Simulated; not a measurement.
# Timings for C4H5: PBE, PBE0 and more

C4H5 has 9 atoms, and is taken here with a charge of +1 and with spin multiplicity 3, which need not be its ground state. A run at the PBE0-D4/def2-TZVP level (154 basis functions) finished in 4.2 s, on 4 threads of an Arm Neoverse V2. Every run below took under ten seconds.

Neighbour distances: C–C 1.37 to 1.46 Å, C–H 1.10 to 1.11 Å. Single points, run with an electronic-structure code. Settings: def2-TZVP (154 functions); unrestricted; no search from other starts. Each one ran with 4 threads of an Arm Neoverse V2.
- PBE-D4 (started from an earlier run): 1.5 s; energy −154.70368 hartree
- r²SCAN-D4 (started from an earlier run): 3.5 s; energy −154.81116 hartree
- PBE0-D4: 4.2 s; energy −154.71107 hartree

No ratio to PBE-D4 is drawn for r²SCAN-D4 or PBE0-D4, because of different settings or a start from an earlier run.

The PBE0-D4 run was launched with `dft run in.yaml --threads 4 --pin off --events-out ev --progress --plain --max-ram 3916MiB`.

Each time is the wall time of a single run on a host shared with other jobs, which makes it rough. The times of the program are those of a development build of December 2026. Results belong to these settings; their convergence is not shown here.
